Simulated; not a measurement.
# The cost of calculations on CH5BFNO

CH5BFNO has 10 atoms, and is taken here as neutral and with spin multiplicity 1. A run at the CCSD(T)/def2-TZVPP level (225 basis functions) took 2.7 min, on 4 threads of an Arm Neoverse N1.

Neighbour distances include: B–F 1.34 Å, B–O 1.37 Å, C–N 1.44 Å, B–N 1.41 Å. The geometry need not be a minimum. Single points, computed with an electronic-structure code. Each run used 4 threads of an Arm Neoverse N1.

| Method | Basis | Energy (hartree) | Correlation energy (hartree) | HOMO–LUMO gap (eV) | Wall time | Notes |
| --- | --- | --- | --- | --- | --- | --- |
| LDA | def2-TZVPP (225 functions) | −293.78939 | – | – | 1.4 s |  |
| PBE-D4 | def2-TZVPP (225 functions) | −295.73216 | – | – | 2.3 s |  |
| B97M-V | def2-TZVPP (225 functions) | −296.00984 | – | – | 10 s |  |
| r²SCAN-D4 | def2-TZVPP (225 functions) | −295.91873 | – | – | 4.7 s |  |
| HF | STO-3G (30 functions) | −290.45652 | – | – | 0.15 s |  |
| B3LYP-D4 | def2-TZVPP (225 functions) | −296.08657 | – | – | 2.7 s |  |
| PBE0-D4 | def2-TZVPP (225 functions) | −295.74876 | – | 7.84 | 3.1 s |  |
| ωB97M-V | def2-TZVPP (225 functions) | −295.96794 | – | – | 9.5 s |  |
| B2PLYP | def2-TZVPP (225 functions) | −295.86365 | – | – | 6.5 s | 5 frozen orbitals |
| MP2 | def2-QZVPP (435 functions) | −295.56359 | −1.04386 | – | 24 s | 5 frozen orbitals |
| RPA@PBE | def2-TZVPP (225 functions) | −295.96683 | −1.51378 | – | 6.5 s | 5 frozen orbitals |
| CCSD(T) | def2-TZVPP (225 functions) | −295.53175 | −1.02597 | – | 2.7 min | 5 frozen orbitals |

At the same numerical settings on the same kind of machine, B2PLYP/def2-TZVPP took about 2.8 times as long as PBE-D4/def2-TZVPP, RPA@PBE/def2-TZVPP about 2.8 times and CCSD(T)/def2-TZVPP about 69 times. No ratio to PBE-D4/def2-TZVPP is drawn for MP2/def2-QZVPP, since the runs differ in settings.

The CCSD(T)/def2-TZVPP run was launched with `dft run in.yaml --threads 4 --pin off --events-out ev --progress --plain --max-ram 9574MiB`.

Times are wall-clock times, each measured once on a shared host, where other jobs can slow it. The program was a development build of December 2026, and later builds may differ in speed. Unless noted, its times include a search for a lower state from other starts. Results belong to these settings; their convergence is not shown here.
